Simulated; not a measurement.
# Timings for GeSiH6S2: r²SCAN, CCSD(T) and more

GeSiH6S2 (SMILES S[SiH2][GeH2][SH]) has 10 atoms, and is taken here as neutral and with spin multiplicity 1. A run at the CCSD(T)/def2-SVP level (116 basis functions) took 10 s, on 2 threads of an Intel Xeon at 2.7 GHz. Every run below took under a minute.

Neighbour distances include: Ge–S 2.25 Å, Ge–Si 2.38 Å, Si–S 2.14 Å, Ge–H 1.54 Å. Single points, run with an electronic-structure code. Hardware for each run: 2 threads of an Intel Xeon at 2.7 GHz.
- MP2 (def2-TZVPP, 258 functions; 24 frozen orbitals): 9.0 s; energy −3163.69090 hartree, correlation energy −0.74454 hartree
- CCSD(T) (def2-SVP, 116 functions; 24 frozen orbitals): 10 s; energy −3162.97268 hartree, correlation energy −0.67282 hartree

No cost ratio is given, since the runs differ in settings.

Another geometry was used too. Neighbour distances include: Ge–S 2.22 Å, Ge–Si 2.36 Å, Si–S 2.14 Å, Ge–H 1.51 to 1.52 Å. Single point, computed with an electronic-structure code. Settings: def2-SVP (116 functions); no search from other starts. r²SCAN-D4 took 2.5 s on 2 threads of an Intel Xeon at 2.7 GHz. Result: energy −3165.84755 hartree, HOMO–LUMO gap 4.99 eV.

The CCSD(T)/def2-SVP run was launched with `dft run input.yaml --threads 2 --pin off --max-ram 5220MiB --events-out events.jsonl --progress --plain --runs-dir runs`.

Each time is the wall time of a single run on a shared host, where other jobs can slow it. The times of the program are those of a development build of December 2026. Unless noted, its times include a search for a lower state from other starts. The results hold for the settings shown, and need not be converged.
